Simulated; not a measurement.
# In2O3 at 2 levels of theory: results, times and hardware

The system is a periodic cell of composition In2O3. A run at the PBE0 level (80 atoms, 1×1×1 shifted k mesh) finished in 11 min, on 7 threads of an Arm Neoverse V2.

Cell: 80 atoms, space group P1, edges of 10.161 Å, angles of 90°, 13.12 Å³ per atom. Single points with forces, populations and analysis of states, computed with an electronic-structure code. Settings: plane waves to 420 eV with PAW; a 1×1×1 shifted k mesh; no spin polarisation; symmetry off. Each one ran with 7 threads of an Arm Neoverse V2.
- PBEsol (also stress): 65 s; gap 1.67 eV, largest force 7.914 eV/Å
- PBE0: 11 min; gap 3.78 eV, largest force 8.139 eV/Å

No cost ratio is given, since the runs differ in settings. From PBEsol to PBE0 the gap goes from 1.67 to 3.78 eV. The forces show that the atoms are well away from equilibrium.

Each time is the wall time of a single run on a host shared with other jobs, which makes it rough. The program was a development build of December 2026, and later builds may differ in speed. Gaps are read on the k mesh, which can miss the band edges. The results hold for the settings shown, and need not be converged.
